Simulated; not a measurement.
# LiCdI3: results and run times by method

The system is a crystal of composition LiCdI3. A relaxation of cell and atoms at the r²SCAN+rVV10 level (5 atoms, 4×4×4 k mesh) finished in 1.8 min, on 2 threads of an Intel Xeon at 2.5 GHz (Skylake/Cascade Lake).

Starting cell: 5 atoms, space group Pm-3m, edges of 5.821 Å, angles of 90°, 39.45 Å³ per atom. Relaxation of cell and atoms, run with an electronic-structure code. Further output: fields on a grid. Settings: plane waves to 500 eV with PAW; a 4×4×4 k mesh; no spin polarisation. r²SCAN+rVV10 took 1.8 min on 2 threads of an Intel Xeon at 2.5 GHz (Skylake/Cascade Lake). Result: relaxed volume 40.37 Å³/atom, gap 0.19 eV.

Starting cell: 5 atoms, space group Pm-3m, edges of 5.933 Å, angles of 90°, 41.76 Å³ per atom. Relaxation of cell and atoms, run with an electronic-structure code. Settings: plane waves to 420 eV with PAW; a 6×6×6 k mesh; no spin polarisation. PBE took 36 s on 1 thread of an Intel Xeon Platinum 8488C (Sapphire Rapids). Result: relaxed volume 41.97 Å³/atom, no gap.

The r²SCAN+rVV10 run was launched with `dft run input.yaml --threads 2 --pin off --max-ram 2211MiB --backend cpu --events-out ev --progress --plain --runs-dir out`.

Times are wall-clock times, each measured once on a host shared with other jobs, which makes it rough. The times of the program are those of a development build of December 2026. Gaps are read on the k mesh, which can miss the band edges. The results hold for the settings shown, and need not be converged.
